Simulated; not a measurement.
# How long does CCSD(T) take for BSiH4SOF?

BSiH4SOF (SMILES OB(F)[SiH2]S) has 9 atoms, and is taken here as neutral and with spin multiplicity 1. A run at the CCSD(T)/def2-TZVPP level (233 basis functions) finished in 1.8 min, on 4 threads of an Arm Neoverse V1.

Neighbour distances include: Si–S 2.14 Å, B–Si 2.03 Å, B–F 1.34 Å, B–O 1.35 Å. Single points, computed with an electronic-structure code. Each one ran with 4 threads of an Arm Neoverse V1.

| Method | Basis | Energy (hartree) | Correlation energy (hartree) | HOMO–LUMO gap (eV) | Dipole (D) | Wall time | Notes |
| --- | --- | --- | --- | --- | --- | --- | --- |
| PBE-D4 | def2-TZVPP (233 functions) | −889.72146 | – | 4.42 | 2.29 | 2.3 s | also forces |
| r²SCAN-D4 | def2-TZVPP (233 functions) | −890.10835 | – | 4.96 | 2.33 | 4.6 s | also forces |
| B3LYP-D4 | def2-TZVPP (233 functions) | −890.31176 | – | 6.14 | 2.24 | 4.1 s | also forces |
| PBE0-D4 | def2-TZVPP (233 functions) | −889.78840 | – | 6.59 | – | 2.8 s |  |
| ωB97X-V | def2-TZVPP (233 functions) | −890.08353 | – | 11.15 | – | 7.0 s |  |
| B2PLYP | def2-TZVPP (233 functions) | −889.88121 | – | – | – | 4.7 s | 13 frozen orbitals |
| MP2 | def2-QZVPP (431 functions) | −889.01943 | −0.95597 | – | – | 17 s | 13 frozen orbitals |
| CCSD(T) | def2-TZVPP (233 functions) | −888.99087 | −0.95668 | – | – | 1.8 min | 13 frozen orbitals |

On like hardware and at like settings, r²SCAN-D4/def2-TZVPP took about 2.0 times as long as PBE-D4/def2-TZVPP, and B3LYP-D4/def2-TZVPP about 1.8 times. No ratio to PBE-D4/def2-TZVPP is drawn for the other higher levels, since the runs differ in settings.

The CCSD(T)/def2-TZVPP run was launched with `dft run in.yaml --threads 4 --pin off --events-out ev --progress --plain --max-ram 10444MiB`.

Each time is the wall time of a single run on a shared host, where other jobs can slow it. The program was a development build of December 2026, and later builds may differ in speed. Unless noted, its times include a search for a lower state from other starts. Results belong to these settings; their convergence is not shown here.
